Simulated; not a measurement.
# What PBE and PBE0 cost for P3Se

P3Se has 4 atoms, and is taken here with a charge of −1 and with spin multiplicity 3, which need not be its ground state. A run at the PBE0-D4/def2-TZVPD level (186 basis functions) needed 13 s, on 4 threads of an Arm Neoverse V2.

Neighbour distances: P–Se 2.35 Å, P–P 2.20 to 2.23 Å. Single points, run with an electronic-structure code. Settings: def2-TZVPD (186 functions); unrestricted; no search from other starts. Each one ran with 4 threads of an Arm Neoverse V2.

| Method | Energy (hartree) | Wall time | Notes |
| --- | --- | --- | --- |
| PBE-D4 | −3424.88003 | 3.4 s | started from an earlier run |
| r²SCAN-D4 | −3425.60157 | 17 s | started from an earlier run |
| PBE0-D4 | −3425.02500 | 13 s |  |

No ratio to PBE-D4 is drawn for r²SCAN-D4 or PBE0-D4, because of different settings or a start from an earlier run. The highest filled level lies above zero in at least one run, where the extra charge is then held only by the finite basis.

The PBE0-D4 run was launched with `dft run in.yaml --threads 4 --pin off --events-out ev --progress --plain --max-ram 3916MiB`.

Times are wall-clock times, each measured once on a host shared with other jobs, which makes it rough. The program was a development build of December 2026, and later builds may differ in speed. The results hold for the settings shown, and need not be converged.
